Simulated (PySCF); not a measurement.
# Timings for CHN2: LDA, B3LYP and more

CHN2 has 4 atoms, and is taken here with a charge of +1 and with spin multiplicity 3, which need not be its ground state. A run at the B3LYP-D3(BJ)/def2-TZVP level (99 basis functions) finished in 3.4 s in PySCF, on 1 thread of an Arm Neoverse N1. Every run below took under ten seconds.

Neighbour distances: C–N 1.17 to 1.28 Å, N–H 1.03 Å. Single points, computed with PySCF 2.14.0 (with in-house routines). Settings: unrestricted; density fitting.
- LDA (def2-SVP, 47 functions): 1.3 s on 1 thread of an Arm Neoverse N1; energy −146.38296 hartree
- B3LYP-D3(BJ) (def2-TZVP, 99 functions): 3.4 s on 1 thread of an Arm Neoverse N1; energy −147.79817 hartree
- PBE0-D3(BJ) (def2-TZVP, 99 functions): 1.9 s on 1 thread of an Arm Neoverse V1; energy −147.62408 hartree

No ratio to LDA/def2-SVP is drawn for B3LYP-D3(BJ)/def2-TZVP or PBE0-D3(BJ)/def2-TZVP, since the runs differ in hardware or settings.

Times are wall-clock times, each measured once on a host shared with other jobs, which makes it rough. Results belong to these settings; their convergence is not shown here.
